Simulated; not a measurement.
# InSi2H2SF: results and run times by method

InSi2H2SF has 7 atoms, and is taken here as neutral and with spin multiplicity 1. A run at the r²SCAN-D4/def2-SVP level (104 basis functions) needed 1.2 s, on 2 threads of an Intel Xeon 6975P-C (Granite Rapids). Every run below took under ten seconds.

Neighbour distances: In–Si 2.84 to 3.02 Å, Si–S 2.11 to 2.27 Å, Si–F 1.85 Å, Si–H 1.47 to 1.49 Å. Single points, computed with an electronic-structure code. Hardware for each run: 2 threads of an Intel Xeon 6975P-C (Granite Rapids).
- r²SCAN-D4 (def2-SVP, 104 functions; no search from other starts; core potential): 1.2 s; energy −1267.98205 hartree, HOMO–LUMO gap 1.53 eV
- HF (STO-3G, 61 functions): 0.52 s; energy −6746.41094 hartree

No cost ratio is given, since the runs differ in settings.

The r²SCAN-D4/def2-SVP run was launched with `dft run input.yaml --threads 2 --pin off --max-ram 4350MiB --events-out events.jsonl --progress --plain --runs-dir runs`.

Times are wall-clock times, each measured once on a host shared with other jobs, which makes it rough. The program was a development build of December 2026, and later builds may differ in speed. Unless noted, its times include a search for a lower state from other starts. The results hold for the settings shown, and need not be converged.
